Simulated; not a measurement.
# What PBE and MP2 cost for C6H14O

C6H14O has 21 atoms, and is taken here with a charge of +1 and with spin multiplicity 2. A run at the MP2/def2-QZVPP level (819 basis functions) needed 26 s, on one NVIDIA H100 GPU and 2 threads of an AMD EPYC 7R13 (Zen 3). Every run below took under a minute.

Neighbour distances: C–O 1.43 Å, C–C 1.52 to 1.53 Å, O–H 0.96 Å, C–H 1.09 to 1.10 Å. Single points, run with an electronic-structure code. Settings: unrestricted. Each one ran with one NVIDIA H100 GPU and 2 threads of an AMD EPYC 7R13 (Zen 3).

| Method | Basis | Energy (hartree) | Correlation energy (hartree) | Wall time | Notes |
| --- | --- | --- | --- | --- | --- |
| PBE-D4 | def2-TZVPP (413 functions) | −311.66846 | – | 7.5 s |  |
| r²SCAN-D4 | def2-TZVPP (413 functions) | −311.88821 | – | 13 s |  |
| B3LYP-D4 | def2-TZVPP (413 functions) | −312.09785 | – | 7.0 s |  |
| PBE0-D4 | def2-TZVPP (413 functions) | −311.70068 | – | 8.0 s |  |
| ωB97M-V | def2-TZVPP (413 functions) | −311.89307 | – | 12 s |  |
| B2PLYP | def2-TZVPP (413 functions) | −311.77283 | – | 8.0 s | 7 frozen orbitals |
| MP2 | def2-TZVPP (413 functions) | −311.25910 | −1.24495 | 9.5 s | 7 frozen orbitals |
| MP2 | def2-QZVPP (819 functions) | −311.35542 | −1.32669 | 26 s | 7 frozen orbitals |

No ratio to PBE-D4/def2-TZVPP is drawn for the higher levels, because of different settings or searches for a lower state.

The MP2/def2-QZVPP run was launched with `dft run in.yaml --threads 2 --pin off --events-out ev --progress --plain --max-ram 22528MiB --backend cuda --devices 0, --max-vram 18GiB`.

Times are wall-clock times, each measured once on a host shared with other jobs, which makes it rough. Other jobs may have used the GPU too. The program was a development build of December 2026, and later builds may differ in speed. Unless noted, its times include a search for a lower state from other starts. The results hold for the settings shown, and need not be converged.
